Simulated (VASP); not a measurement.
# LiBe12: results and run times by method

The system is a slab of composition LiBe12. A run at the r²SCAN level (13 atoms, 4×4×1 k mesh) took 6.0 min in VASP, with 1 MPI rank on an Intel Xeon Platinum 8488C (Sapphire Rapids).

Cell: 13 atoms, edges of 4.580, 4.580 and 16.588 Å, angles of 90°, 90° and 60°. Single point with forces and stress, run with VASP 6.6.1. Settings: plane waves to 520 eV with PAW (Be, Li_sv); a 4×4×1 k mesh; no spin polarisation. r²SCAN took 6.0 min with 1 MPI rank on an Intel Xeon Platinum 8488C (Sapphire Rapids). Result: no gap, largest force 0.091 eV/Å.

The time of r²SCAN includes a first step with PBE, which took 98 s.

Another structure of this composition: 13 atoms, edges of 4.580, 4.580 and 15.588 Å, angles of 90°, 90° and 60°. Single point with forces and stress, run with VASP 6.6.1. Settings: plane waves to 650 eV with PAW (Be, Li_sv); a 3×3×1 k mesh; no spin polarisation. PBE took 1.7 min with 1 MPI rank on an Intel Xeon. Result: no gap, largest force 0.092 eV/Å.

Each step of the r²SCAN run was launched with `mpirun -np 1 vasp_std > vasp.out`.

Times are wall-clock times, each measured once on a host shared with other jobs, which makes it rough. The 3×3×1 mesh is coarse, and a denser one would cost more. The results hold for the settings shown, and need not be converged.
